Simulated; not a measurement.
# The cost of calculations on GeSi2H3S

GeSi2H3S (SMILES [SiH]1=[Ge]2[SiH2][S+]12) has 7 atoms, and is taken here with a charge of +1 and with spin multiplicity 1. A run at the r²SCAN-D4/def2-SVP level (101 basis functions) finished in 1.3 s, on 2 threads of an Intel Xeon 6975P-C (Granite Rapids). Every run below took under ten seconds.

Neighbour distances: Ge–S 2.58 Å, Ge–Si 2.41 to 2.43 Å, Si–S 2.17 to 2.32 Å, Si–H 1.46 to 1.47 Å. Single points, run with an electronic-structure code. Each one ran with 2 threads of an Intel Xeon 6975P-C (Granite Rapids).
- r²SCAN-D4 (def2-SVP, 101 functions; no search from other starts): 1.3 s; energy −3055.05971 hartree, HOMO–LUMO gap 2.13 eV
- HF (STO-3G, 48 functions): 0.30 s; energy −3017.68268 hartree

No ratio is drawn from the two times, since the runs differ in settings.

The r²SCAN-D4/def2-SVP run was launched with `dft run input.yaml --threads 2 --pin off --max-ram 4350MiB --events-out events.jsonl --progress --plain --runs-dir runs`.

Times are wall-clock times, each measured once on a shared host, where other jobs can slow it. The program was a development build of December 2026, and later builds may differ in speed. Unless noted, its times include a search for a lower state from other starts. Results belong to these settings; their convergence is not shown here.
